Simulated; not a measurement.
# The cost of calculations on CH3OSSi

CH3OSSi has 7 atoms, and is taken here with a charge of −1 and with spin multiplicity 1. A run at the CCSD(T)/def2-TZVPPD level (227 basis functions) needed 1.9 min, on 2 threads of an Arm Neoverse V2.

Neighbour distances include: S–O 1.75 Å, Si–C 1.84 Å, C–O 1.28 Å, Si–H 1.51 Å. Single points, run with an electronic-structure code. Settings: def2-TZVPPD (227 functions). Hardware for each run: 2 threads of an Arm Neoverse V2.
- PBE-D4: 2.7 s; energy −802.41409 hartree
- r²SCAN-D4: 5.5 s; energy −802.73453 hartree
- B3LYP-D4: 3.9 s; energy −802.90332 hartree
- PBE0-D4: 3.8 s; energy −802.46005 hartree, HOMO–LUMO gap 3.51 eV
- ωB97M-V: 14 s; energy −802.76201 hartree
- CCSD(T) (12 frozen orbitals): 1.9 min; energy −801.71063 hartree, correlation energy −0.77751 hartree

With matching settings and hardware, r²SCAN-D4 took about 2.1 times as long as PBE-D4, ωB97M-V about 5.1 times and CCSD(T) about 43 times.

The CCSD(T) run was launched with `dft run in.yaml --threads 2 --pin off --events-out ev --progress --plain --max-ram 4352MiB`.

Each time is the wall time of a single run on a shared host, where other jobs can slow it. The program was a development build of December 2026, and later builds may differ in speed. Unless noted, its times include a search for a lower state from other starts. Results belong to these settings; their convergence is not shown here.
